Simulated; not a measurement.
# PbCl2 at 7 levels of theory: results, times and hardware

The system is a crystal of composition PbCl2. A run at the HSE06 level (6 atoms, 2×2×4 k mesh) took 48 s, on 4 threads of an Arm Neoverse V1. Every run below took under five minutes.

Cell: 6 atoms, space group P4_2/mnm, edges of 6.701, 6.701 and 4.413 Å, angles of 90°, 33.02 Å³ per atom. Single points with forces, stress and bands on a path, run with an electronic-structure code. Settings: no spin polarisation. Each one ran with 4 threads of an Arm Neoverse V1.

| Method | Basis | k mesh | Gap (eV) | Pressure (GPa) | Largest force (eV/Å) | Wall time | Notes |
| --- | --- | --- | --- | --- | --- | --- | --- |
| PBE | PAW, 420 eV | 4×4×6 | 3.05 | 1.5 | 0.006 | 6.9 s | also fields on a grid |
| r²SCAN | PAW, 500 eV | 4×4×6 | 3.44 | 0.7 | 0.002 | 8.4 s | also fields on a grid |
| HF | PAW, 420 eV | 2×2×4 | 9.55 | 4.5 | 0.055 | 67 s |  |
| HSE06 | PAW, 420 eV | 2×2×4 | 3.90 | 1.0 | 0.020 | 48 s |  |
| PBE0 | PAW, 420 eV | 2×2×4 | 4.59 | 1.0 | 0.022 | 47 s |  |

On like hardware and at like settings, PBE0 took about 0.69 times as long as HF. A ratio under one can come from fewer iterations or a quieter host.

Starting cell: 6 atoms, space group P4_2/mnm, edges of 6.724, 6.724 and 4.435 Å, angles of 90°, 33.42 Å³ per atom. Relaxations of cell and atoms, run with an electronic-structure code. Settings: a 4×4×6 k mesh; no spin polarisation. Hardware for each run: 4 threads of an Arm Neoverse V1.

| Method | Basis | Relaxed volume (Å³/atom) | Gap (eV) | Wall time |
| --- | --- | --- | --- | --- |
| PBE-D4 | PAW, 420 eV | 33.45 | 3.07 | 6.7 s |
| r²SCAN+rVV10 | PAW, 500 eV | 33.02 | 3.40 | 32 s |

No cost ratio is given, since the runs differ in settings.

The HSE06 run was launched with `dft run input.yaml --threads 4 --pin off --max-ram 5529MiB --backend cpu --events-out ev --progress --plain --runs-dir out`.

Times are wall-clock times, each measured once on a host shared with other jobs, which makes it rough. The times of the program are those of a development build of December 2026. Gaps are read on the k mesh, which can miss the band edges. Results belong to these settings; their convergence is not shown here.
